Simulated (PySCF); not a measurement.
# What BLYP and PBE0 cost for C9H6O

C9H6O (SMILES C#Cc1ccc(C=O)cc1) has 16 atoms, and is taken here as neutral and with spin multiplicity 1. An NMR calculation at the PBE0/pcSseg-1 level (200 basis functions) needed 32 s in PySCF, on 1 thread of an Arm Neoverse V1. Every run below took under five minutes.

Neighbour distances: C–O 1.21 Å, C–C 1.20 to 1.47 Å, C–H 1.05 to 1.11 Å. NMR calculations, run with PySCF 2.14.0 (with in-house routines). Settings: density fitting. Hardware for each run: 1 thread of an Arm Neoverse V1.
- BLYP (6-31G, 102 functions; continuum solvent, chloroform): 12 s; mean C shielding 72.2 ppm, mean H shielding 25.53 ppm, HOMO–LUMO gap 3.07 eV
- PW91 (6-31++G**, 216 functions; also field gradients and a triplet excitation): 63 s; mean C shielding 71.5 ppm, mean H shielding 24.16 ppm, HOMO–LUMO gap 2.88 eV
- PBE0 (pcSseg-1, 200 functions; also field gradients): 32 s; mean C shielding 53.3 ppm, mean H shielding 24.08 ppm, HOMO–LUMO gap 5.04 eV

No ratio to BLYP/6-31G is drawn for PBE0/pcSseg-1, since the runs differ in settings.

Each time is the wall time of a single run on a host shared with other jobs, which makes it rough. The results hold for the settings shown, and need not be converged.
